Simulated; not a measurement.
CBrCl2F at 2 levels of theory: results, times and hardware

CBrCl2F (SMILES ClBr.F[C]Cl) has 5 atoms, and is taken here as neutral and with spin multiplicity 1. A run at the r²SCAN-D4/def2-SVP level (96 basis functions) finished in 7.5 s, on 1 thread of an AMD EPYC (Zen 3).

Neighbour distances: Br–Cl 2.13 Å, C–Cl 1.67 Å, C–F 1.33 Å. No bond of normal length joins CClF and BrCl, which come within 2.61 Å. Single points, run with an electronic-structure code. Each one ran with 1 thread of an AMD EPYC (Zen 3).

Method     Basis                    Energy (hartree)  Wall time  Notes
r²SCAN-D4  def2-SVP (96 functions)  −3631.51779       7.5 s      no search from other starts
HF         STO-3G (46 functions)    −3589.12125       1.9 s

No cost ratio is given, since the runs differ in settings.

The r²SCAN-D4/def2-SVP run was launched with:
    dft run input.yaml --threads 1 --pin off --max-ram 2610MiB --events-out events.jsonl --progress --plain --runs-dir runs

Each time is the wall time of a single run on a host shared with other jobs, which makes it rough. The times of the program are those of a development build of December 2026. Unless noted, its times include a search for a lower state from other starts. Results belong to these settings; their convergence is not shown here.
